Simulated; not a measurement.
The cost of calculations on CH6OSi

CH6OSi (SMILES CO[SiH3]) has 9 atoms, and is taken here as neutral and with spin multiplicity 3, which need not be its ground state. A run at the CCSD(T)/def2-SVPD level (115 basis functions) needed 4.1 min, on 1 thread of an Arm Neoverse V1.

Neighbour distances: Si–O 1.64 Å, C–O 1.41 Å, Si–H 1.48 to 1.49 Å, C–H 1.09 to 1.10 Å. Single points, run with an electronic-structure code. Settings: unrestricted. Each run used 1 thread of an Arm Neoverse V1.

Method   Basis                      Energy (hartree)  Correlation energy (hartree)  Wall time  Notes
PBE      def2-SVPD (115 functions)  −405.74695        –                             26 s
revPBE   def2-SVPD (115 functions)  −405.94184        –                             28 s
HF       def2-SVPD (115 functions)  −404.74308        –                             23 s
B3LYP    6-31G* (61 functions)      −406.19724        –                             12 s
MP2      def2-SVPD (115 functions)  −405.17295        −0.42987                      22 s       7 frozen orbitals
CCSD(T)  def2-SVPD (115 functions)  −405.25166        −0.50858                      4.1 min    7 frozen orbitals

No ratio to PBE/def2-SVPD is drawn for B3LYP/6-31G*, MP2/def2-SVPD or CCSD(T)/def2-SVPD, because of different settings or searches for a lower state. MP2/def2-SVPD gives 85 % of the correlation energy of CCSD(T)/def2-SVPD. The T1 diagnostic reaches 0.051, so coupled cluster is less dependable here than usual.

The CCSD(T)/def2-SVPD run was launched with:
    dft run input.yaml --threads 1 --pin off --max-ram 2610MiB --events-out events.jsonl --progress --plain --runs-dir runs

Times are wall-clock times, each measured once on a shared host, where other jobs can slow it. The times of the program are those of a development build of December 2026. Unless noted, its times include a search for a lower state from other starts. The results hold for the settings shown, and need not be converged.
